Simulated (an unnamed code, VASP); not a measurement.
The cost of calculations on KTlCl3

The system is a crystal of composition KTlCl3. A relaxation of cell and atoms at the r²SCAN+rVV10 level (10 atoms, 4×4×4 k mesh) finished in 88 s in the unnamed code, on 4 threads of an Arm Neoverse V1.

Starting cell: 10 atoms, space group R-3, edges of 7.732 Å, angles of 59°, 31.94 Å³ per atom. Relaxation of cell and atoms, run with the unnamed code. Settings: plane waves to 500 eV with PAW; a 4×4×4 k mesh; no spin polarisation. r²SCAN+rVV10 took 88 s on 4 threads of an Arm Neoverse V1. Result: relaxed volume 31.32 Å³/atom, gap 0.21 eV.

The cell is the same as at the start above. Single point with forces, stress and fields on a grid, run with VASP 6.6.1. Settings: plane waves to 500 eV with PAW (Cl, K_sv, Tl_d); a 4×4×4 k mesh; no spin polarisation; PBEsol. Result: gap 0.19 eV, pressure 0.0 GPa, largest force 0.006 eV/Å.

The r²SCAN+rVV10 run was launched with:
    dft run input.yaml --threads 4 --pin off --max-ram 4608MiB --backend cpu --events-out ev --progress --plain --runs-dir out

Each time is the wall time of a single run on a shared host, where other jobs can slow it. The unnamed code was a development build of December 2026, and later builds may differ in speed. Gaps are read on the k mesh, which can miss the band edges. The results hold for the settings shown, and need not be converged.
